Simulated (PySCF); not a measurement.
# C3ErN3 at 4 levels of theory: results, times and hardware

C3ErN3 has 7 atoms, and is taken here as neutral and with spin multiplicity 1. A run at the ωB97X level (117 basis functions) needed 8.4 s in PySCF, on 2 threads of an Arm Neoverse V2, building on an earlier run. Every run below took under ten seconds.

Neighbour distances: Er–N 2.18 Å, C–N 1.20 Å. Single points with forces, run with PySCF 2.14.0. Settings: Er lcecp-1-SVP with ECP57, N def2-SVP, C def2-SVP (117 functions); density fitting; 11 f electrons in the core, outside the multiplicity; started from an earlier run. Hardware for each run: 2 threads of an Arm Neoverse V2.

| Method | Energy (hartree) | HOMO–LUMO gap (eV) | Wall time |
| --- | --- | --- | --- |
| PBE | −316.29123 | 2.84 | 5.8 s |
| revPBE | −316.58132 | 2.94 | 5.8 s |
| M06-L | −316.59135 | 4.07 | 9.2 s |
| ωB97X | −316.54828 | 10.07 | 8.4 s |

No ratio to PBE is drawn for M06-L or ωB97X, because of a start from an earlier run.

The ωB97X run was launched with `OMP_NUM_THREADS=2 python run.py`.

Each time is the wall time of a single run on a host shared with other jobs, which makes it rough. Results belong to these settings; their convergence is not shown here.
